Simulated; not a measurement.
# CHBFSi at 6 levels of theory: results, times and hardware

CHBFSi has 5 atoms, and is taken here with a charge of −1 and with spin multiplicity 1. A run at the CCSD(T)/def2-TZVPPD level (179 basis functions) needed 30 s, on 2 threads of an Intel Xeon Platinum 8259CL (Cascade Lake).

Neighbour distances: Si–C 1.65 Å, B–F 1.37 Å, B–C 1.47 Å, B–H 1.22 Å. Single points, run with an electronic-structure code. Settings: def2-TZVPPD (179 functions). Hardware for each run: 2 threads of an Intel Xeon Platinum 8259CL (Cascade Lake).

| Method | Energy (hartree) | Correlation energy (hartree) | HOMO–LUMO gap (eV) | Wall time | Notes |
| --- | --- | --- | --- | --- | --- |
| PBE-D4 | −452.67121 | – | – | 2.0 s |  |
| r²SCAN-D4 | −452.88954 | – | – | 3.3 s |  |
| B3LYP-D4 | −453.03339 | – | – | 3.3 s |  |
| PBE0-D4 | −452.69594 | – | 4.07 | 2.7 s |  |
| ωB97M-V | −452.93117 | – | – | 8.0 s |  |
| CCSD(T) | −452.25100 | −0.66867 | – | 30 s | 8 frozen orbitals |

With matching settings and hardware, r²SCAN-D4 took about 1.7 times as long as PBE-D4, ωB97M-V about 4.0 times and CCSD(T) about 15 times.

The CCSD(T) run was launched with `dft run in.yaml --threads 2 --pin off --events-out ev --progress --plain --max-ram 4352MiB`.

Each time is the wall time of a single run on a host shared with other jobs, which makes it rough. The times of the program are those of a development build of December 2026. Unless noted, its times include a search for a lower state from other starts. Results belong to these settings; their convergence is not shown here.
